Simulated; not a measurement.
# Timings for C3H3BrO: RPBE and r²SCAN

C3H3BrO (SMILES O=C=CCBr) has 8 atoms, and is taken here as neutral and with spin multiplicity 3, which need not be its ground state. A run at the r²SCAN-D4/def2-SVP level (103 basis functions) took 3.6 s, on 2 threads of an Intel Xeon at 2.7 GHz. Every run below took under ten seconds.

Neighbour distances: C–Br 2.00 Å, C–O 1.16 Å, C–C 1.30 to 1.48 Å, C–H 1.08 to 1.09 Å. Single point, computed with an electronic-structure code. Settings: def2-SVP (103 functions); unrestricted; no search from other starts. r²SCAN-D4 took 3.6 s on 2 threads of an Intel Xeon at 2.7 GHz. Result: energy −2764.78171 hartree.

Another geometry was used too. Neighbour distances: C–Br 1.98 Å, C–O 1.13 Å, C–C 1.34 to 1.47 Å, C–H 1.00 to 1.08 Å. The geometry need not be a minimum. Single point, run with an electronic-structure code. Settings: cc-pVTZ (205 functions); unrestricted. RPBE-D3(BJ) took 1.9 s on 4 threads of an AMD EPYC 9R45 (Zen 5). Result: energy −2765.34246 hartree.

The r²SCAN-D4/def2-SVP run was launched with `dft run input.yaml --threads 2 --pin off --max-ram 4350MiB --events-out events.jsonl --progress --plain --runs-dir runs`.

Times are wall-clock times, each measured once on a shared host, where other jobs can slow it. The program was a development build of December 2026, and later builds may differ in speed. Unless noted, its times include a search for a lower state from other starts. The results hold for the settings shown, and need not be converged.
